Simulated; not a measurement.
# C2H6B2FN: results and run times by method

C2H6B2FN has 12 atoms, and is taken here as neutral and with spin multiplicity 1. A run at the CCSD(T)/def2-TZVPP level (270 basis functions) needed 4.1 min, on 4 threads of an Arm Neoverse V1. Every run below took under five minutes.

Neighbour distances include: C–F 1.34 Å, C–N 1.39 Å, B–N 1.39 Å, B–C 1.49 to 1.75 Å. Single points, run with an electronic-structure code. Each one ran with 4 threads of an Arm Neoverse V1.

| Method | Basis | Energy (hartree) | Correlation energy (hartree) | HOMO–LUMO gap (eV) | Dipole (D) | Wall time | Notes |
| --- | --- | --- | --- | --- | --- | --- | --- |
| PBE-D4 | def2-TZVPP (270 functions) | −283.87502 | – | 4.50 | 3.46 | 2.9 s | also forces |
| r²SCAN-D4 | def2-TZVPP (270 functions) | −284.06363 | – | 4.94 | 3.49 | 5.5 s | also forces |
| B3LYP-D4 | def2-TZVPP (270 functions) | −284.23776 | – | 6.16 | 3.44 | 5.5 s | also forces |
| PBE0-D4 | def2-TZVPP (270 functions) | −283.89574 | – | 6.58 | – | 3.2 s |  |
| ωB97X-V | def2-TZVPP (270 functions) | −284.12663 | – | 11.03 | – | 8.5 s |  |
| B2PLYP | def2-TZVPP (270 functions) | −283.98751 | – | – | – | 6.5 s | 6 frozen orbitals |
| MP2 | def2-QZVPP (522 functions) | −283.64573 | −1.07275 | – | – | 29 s | 6 frozen orbitals |
| CCSD(T) | def2-TZVPP (270 functions) | −283.63844 | −1.07827 | – | – | 4.1 min | 6 frozen orbitals |

At the same numerical settings on the same kind of machine, r²SCAN-D4/def2-TZVPP took about 1.9 times as long as PBE-D4/def2-TZVPP, and B3LYP-D4/def2-TZVPP about 1.9 times. No ratio to PBE-D4/def2-TZVPP is drawn for the other higher levels, since the runs differ in settings.

The CCSD(T)/def2-TZVPP run was launched with `dft run in.yaml --threads 4 --pin off --events-out ev --progress --plain --max-ram 10444MiB`.

Times are wall-clock times, each measured once on a host shared with other jobs, which makes it rough. The times of the program are those of a development build of December 2026. Unless noted, its times include a search for a lower state from other starts. The results hold for the settings shown, and need not be converged.
